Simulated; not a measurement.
# The cost of calculations on BSiH7O2

BSiH7O2 has 11 atoms, and is taken here as neutral and with spin multiplicity 1. A geometry optimisation at the PBE0-D4/6-31G* level (78 basis functions) finished in 30 s, on 1 thread of an Arm Neoverse V1.

Neighbour distances at the start include: Si–O 1.67 Å, B–O 1.38 Å, Si–H 1.48 to 1.49 Å, O–H 0.97 to 0.98 Å. No bond of normal length joins BH3O and SiH4O, which come within 2.21 Å. Geometry optimisation, run with an electronic-structure code. Settings: 6-31G* (78 functions). PBE0-D4 took 30 s on 1 thread of an Arm Neoverse V1. Result: energy −468.69871 hartree, dipole 1.38 D.

Neighbour distances at the start include: Si–O 1.69 Å, B–O 1.36 Å, Si–H 1.49 to 1.51 Å, O–H 0.98 to 0.99 Å. No bond of normal length joins BH3O and SiH4O, which come within 1.86 Å. Geometry optimisation, run with an electronic-structure code. Settings: 6-31G* (78 functions). PBE-D4 took 1.9 min on 1 thread of an Arm Neoverse V1. Result: energy −468.65636 hartree, dipole 2.16 D.

The PBE0-D4 run was launched with `dft run input.yaml --threads 1 --pin off --max-ram 2048MiB --backend cpu --events-out ev --progress --plain --runs-dir out`.

Each time is the wall time of a single run on a host shared with other jobs, which makes it rough. The times of the program are those of a development build of December 2026. Unless noted, its times include a search for a lower state from other starts. Results belong to these settings; their convergence is not shown here.
